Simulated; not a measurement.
# Timings for C11H14O3SnW: PBE, PBE0 and more

C11H14O3SnW has 30 atoms, and is taken here as neutral and with spin multiplicity 3, which need not be its ground state. A run at the PBE0-D4/def2-TZVP level (608 basis functions) needed 6.0 s, on one NVIDIA H100 GPU and 2 threads of an AMD EPYC 7R13 (Zen 3), building on an earlier run.

Neighbour distances include: W–Sn 2.84 Å, W–C 1.99 to 2.52 Å, Sn–C 2.18 to 2.19 Å, C–O 1.17 to 1.18 Å. Single points, run with an electronic-structure code. Settings: def2-TZVP (608 functions); unrestricted; no search from other starts; density fitting; core potential; started from an earlier run. Each one ran with one NVIDIA H100 GPU and 2 threads of an AMD EPYC 7R13 (Zen 3).

| Method | Energy (hartree) | Wall time |
| --- | --- | --- |
| PBE-D4 | −934.27881 | 4.5 s |
| r²SCAN-D4 | −934.76008 | 7.0 s |
| CAM-B3LYP-D4 | −934.59025 | 11 s |
| PBE0-D4 | −934.24530 | 6.0 s |
| ωB97X-V | −934.71247 | 17 s |

No ratio to PBE-D4 is drawn for the higher levels, because of a start from an earlier run.

The PBE0-D4 run was launched with `dft run in.yaml --threads 2 --pin off --events-out ev --progress --plain --max-ram 31744MiB --backend cuda --devices 0, --max-vram 18GiB`.

Each time is the wall time of a single run on a shared host, where other jobs can slow it. Other jobs may have used the GPU too. The times of the program are those of a development build of December 2026. The results hold for the settings shown, and need not be converged.
